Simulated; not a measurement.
C2H8AlFGe at 2 levels of theory: results, times and hardware

C2H8AlFGe (SMILES [CH3][AlH][CH](F)[GeH3]) has 13 atoms, and is taken here as neutral and with spin multiplicity 1. A run at the CCSD(T)/def2-SVP level (132 basis functions) finished in 23 s, on 2 threads of an Intel Xeon Platinum 8375C (Ice Lake). Every run below took under a minute.

Neighbour distances include: Ge–C 2.00 Å, Al–C 1.96 to 1.99 Å, C–F 1.42 Å, Ge–H 1.55 Å. Single points, computed with an electronic-structure code. Each run used 2 threads of an Intel Xeon Platinum 8375C (Ice Lake).

Method   Basis                       Energy (hartree)  Correlation energy (hartree)  Wall time  Notes
MP2      def2-TZVPP (295 functions)  −2498.10891       −0.94296                      11 s       17 frozen orbitals
CCSD(T)  def2-SVP (132 functions)    −2497.44531       −0.84203                      23 s       17 frozen orbitals

No ratio is drawn from the two times, since the runs differ in settings.

The CCSD(T)/def2-SVP run was launched with:
    dft run input.yaml --threads 2 --pin off --max-ram 5220MiB --events-out events.jsonl --progress --plain --runs-dir runs

Each time is the wall time of a single run on a host shared with other jobs, which makes it rough. The times of the program are those of a development build of December 2026. Unless noted, its times include a search for a lower state from other starts. Results belong to these settings; their convergence is not shown here.
